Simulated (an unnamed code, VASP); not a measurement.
# Timings for Sn2As: PBE and r²SCAN

The system is a crystal of composition Sn2As. A run at the r²SCAN level (3 atoms, 10×10×10 k mesh) finished in 4.8 min in VASP, with 1 MPI rank on an Intel Xeon.

Starting cell: 3 atoms, space group I4/mmm, edges of 5.416 Å, angles of 135.6°, 135.6° and 64.6°, 25.58 Å³ per atom. Relaxation of cell and atoms, run with the unnamed code. Settings: plane waves to 420 eV with PAW; a 16×16×16 k mesh; no spin polarisation; PBE. Result: relaxed volume 25.37 Å³/atom, no gap.

Another cell: 3 atoms, space group I4/mmm, edges of 3.707, 3.707 and 5.272 Å, angles of 69.4°, 69.4° and 90°, 20.96 Å³ per atom. Single point with forces and stress, run with VASP 6.6.1. Settings: plane waves to 550 eV with PAW (As, Sn_d); a 10×10×10 k mesh; no spin polarisation. r²SCAN took 4.8 min with 1 MPI rank on an Intel Xeon. Result: no gap, pressure 13.1 GPa, largest force 0.406 eV/Å.

The time of r²SCAN includes a first step with PBE, which took 69 s.

Each step of the r²SCAN run was launched with `mpirun -np 1 vasp_std > vasp.out`.

Each time is the wall time of a single run on a host shared with other jobs, which makes it rough. The unnamed code was a development build of December 2026. The results hold for the settings shown, and need not be converged.
